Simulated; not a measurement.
# How long does r²SCAN take for CuSiHOF2?

CuSiHOF2 (SMILES F[SiH](F)[O][Cu]) has 6 atoms, and is taken here as neutral and with spin multiplicity 1. A run at the r²SCAN-D4/def2-SVP level (96 basis functions) took 4.2 s, on 1 thread of an Arm Neoverse V1.

Neighbour distances: Cu–O 1.76 Å, Si–F 1.60 to 1.61 Å, Si–O 1.57 Å, Si–H 1.44 Å. Single points, computed with an electronic-structure code. Each one ran with 1 thread of an Arm Neoverse V1.
- r²SCAN-D4 (def2-SVP, 96 functions; no search from other starts): 4.2 s; energy −2204.97930 hartree
- HF (STO-3G, 43 functions): 7.5 s; energy −2176.54577 hartree

No ratio is drawn from the two times, since the runs differ in settings.

The r²SCAN-D4/def2-SVP run was launched with `dft run input.yaml --threads 1 --pin off --max-ram 2610MiB --events-out events.jsonl --progress --plain --runs-dir runs`.

Times are wall-clock times, each measured once on a shared host, where other jobs can slow it. The times of the program are those of a development build of December 2026. Unless noted, its times include a search for a lower state from other starts. Results belong to these settings; their convergence is not shown here.
